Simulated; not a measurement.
# How long does r²SCAN take for AgAsSe3?

The system is a crystal of composition AgAsSe3. A relaxation of cell and atoms at the r²SCAN+rVV10 level (10 atoms, 4×4×4 k mesh) took 1.7 min, on 4 threads of an Arm Neoverse V2. Every run below took under five minutes.

Starting cell: 10 atoms, space group R-3, edges of 7.202 Å, angles of 53.3°, 22.26 Å³ per atom. Relaxation of cell and atoms, computed with an electronic-structure code. Settings: plane waves to 500 eV with PAW; a 4×4×4 k mesh; no spin polarisation. r²SCAN+rVV10 took 1.7 min on 4 threads of an Arm Neoverse V2. Result: relaxed volume 22.63 Å³/atom, no gap.

Starting cell: 10 atoms, space group R-3, edges of 7.618 Å, angles of 53°, 26.16 Å³ per atom. Relaxation of cell and atoms, computed with an electronic-structure code. Further output: fields on a grid. Settings: plane waves to 420 eV with PAW; a 4×4×4 k mesh; no spin polarisation. PBEsol took 53 s on 4 threads of an Arm Neoverse V2. Result: relaxed volume 22.26 Å³/atom, no gap.

The r²SCAN+rVV10 run was launched with `dft run input.yaml --threads 4 --pin off --max-ram 4608MiB --backend cpu --events-out ev --progress --plain --runs-dir out`.

Each time is the wall time of a single run on a host shared with other jobs, which makes it rough. The times of the program are those of a development build of December 2026. The results hold for the settings shown, and need not be converged.
